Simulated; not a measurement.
# What HF and r²SCAN cost for GeSbH4S

GeSbH4S has 7 atoms, and is taken here with a charge of −1 and with spin multiplicity 1. A run at the r²SCAN-D4/def2-SVPD level (129 basis functions) finished in 3.3 s, on 2 threads of an Arm Neoverse V1.

Neighbour distances: Ge–Sb 2.62 Å, Sb–S 2.43 Å, Ge–S 2.28 Å, Sb–H 1.82 Å. No bond of normal length joins GeSbHS, H, H and H, which come within 0.79 Å. Single points, computed with an electronic-structure code. Each one ran with 2 threads of an Arm Neoverse V1.
- r²SCAN-D4 (def2-SVPD, 129 functions; no search from other starts; core potential): 3.3 s; energy −2717.58333 hartree
- HF (STO-3G, 58 functions): 0.48 s; energy −8698.44247 hartree

No ratio is drawn from the two times, since the runs differ in settings.

The r²SCAN-D4/def2-SVPD run was launched with `dft run input.yaml --threads 2 --pin off --max-ram 4350MiB --events-out events.jsonl --progress --plain --runs-dir runs`.

Times are wall-clock times, each measured once on a shared host, where other jobs can slow it. The program was a development build of December 2026, and later builds may differ in speed. Unless noted, its times include a search for a lower state from other starts. Results belong to these settings; their convergence is not shown here.
